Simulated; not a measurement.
# How long does CCSD(T) take for C3H3F2GaO2?

C3H3F2GaO2 has 11 atoms, and is taken here as neutral and with spin multiplicity 1. A run at the CCSD(T)/def2-SVP level (145 basis functions) finished in 1.9 min, on 2 threads of an Arm Neoverse V1. Every run below took under five minutes.

Neighbour distances include: Ga–F 1.79 Å, Ga–O 1.98 Å, C–O 1.14 to 1.25 Å, C–C 1.36 to 1.41 Å. Single points, run with an electronic-structure code. Hardware for each run: 2 threads of an Arm Neoverse V1.

| Method | Basis | Energy (hartree) | Correlation energy (hartree) | Wall time | Notes |
| --- | --- | --- | --- | --- | --- |
| MP2 | def2-TZVPP (307 functions) | −2389.13273 | −1.64790 | 20 s | 16 frozen orbitals |
| CCSD(T) | def2-SVP (145 functions) | −2388.05301 | −1.38171 | 1.9 min | 16 frozen orbitals |

No ratio is drawn from the two times, since the runs differ in settings.

Another geometry was used too. Neighbour distances include: Ga–F 1.75 Å, Ga–O 2.12 Å, C–O 1.14 to 1.23 Å, C–C 1.31 to 1.43 Å. Single point, run with an electronic-structure code. Settings: def2-SVP (145 functions); no search from other starts. r²SCAN-D4 took 4.2 s on 2 threads of an Arm Neoverse V1. Result: energy −2390.35262 hartree, HOMO–LUMO gap 4.04 eV.

The CCSD(T)/def2-SVP run was launched with `dft run input.yaml --threads 2 --pin off --max-ram 6090MiB --events-out events.jsonl --progress --plain --runs-dir runs`.

Each time is the wall time of a single run on a host shared with other jobs, which makes it rough. The times of the program are those of a development build of December 2026. Unless noted, its times include a search for a lower state from other starts. Results belong to these settings; their convergence is not shown here.
